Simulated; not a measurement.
# Na4Li4 at 8 levels of theory: results, times and hardware

Na4Li4 has 8 atoms, and is taken here with a charge of +1 and with spin multiplicity 2. A run at the CCSD(T)/def2-SVP level (96 basis functions) needed 23 s, on 4 threads of an Intel Xeon 6975P-C (Granite Rapids), building on an earlier run. Every run below took under a minute.

Neighbour distances: Na–Na 3.58 to 3.83 Å, Na–Li 3.20 to 3.45 Å, Li–Li 3.06 to 3.09 Å. Single points, computed with an electronic-structure code. Settings: unrestricted; no search from other starts; started from an earlier run. Hardware for each run: 4 threads of an Intel Xeon 6975P-C (Granite Rapids).

| Method | Basis | Energy (hartree) | Correlation energy (hartree) | Wall time | Notes |
| --- | --- | --- | --- | --- | --- |
| LDA | def2-TZVP (184 functions) | −675.18919 | – | 1.3 s |  |
| PBE | def2-TZVP (184 functions) | −678.56974 | – | 2.8 s | also forces |
| r²SCAN | def2-TZVP (184 functions) | −678.96922 | – | 13 s |  |
| HF | def2-TZVP (184 functions) | −677.09270 | – | 5.5 s |  |
| PBE0 | def2-TZVP (184 functions) | −678.64160 | – | 4.7 s |  |
| PBE-QIDH | def2-TZVP (184 functions) | −678.49512 | – | 12 s | 4 frozen orbitals |
| MP2 | def2-TZVP (184 functions) | −677.93603 | −0.84328 | 4.0 s | 4 frozen orbitals |
| CCSD(T) | def2-SVP (96 functions) | −676.95747 | −0.12438 | 23 s | 4 frozen orbitals |

No ratio to PBE/def2-TZVP is drawn for the higher levels, since the runs differ in settings. ⟨S²⟩ of the unrestricted determinant reaches 1.67, against 0.75 for a pure spin state. The T1 diagnostic reaches 0.055, so coupled cluster is less dependable here than usual.

The CCSD(T)/def2-SVP run was launched with `dft run in.yaml --threads 4 --pin off --events-out ev --progress --plain --max-ram 4787MiB`.

Times are wall-clock times, each measured once on a host shared with other jobs, which makes it rough. The times of the program are those of a development build of December 2026. Results belong to these settings; their convergence is not shown here.
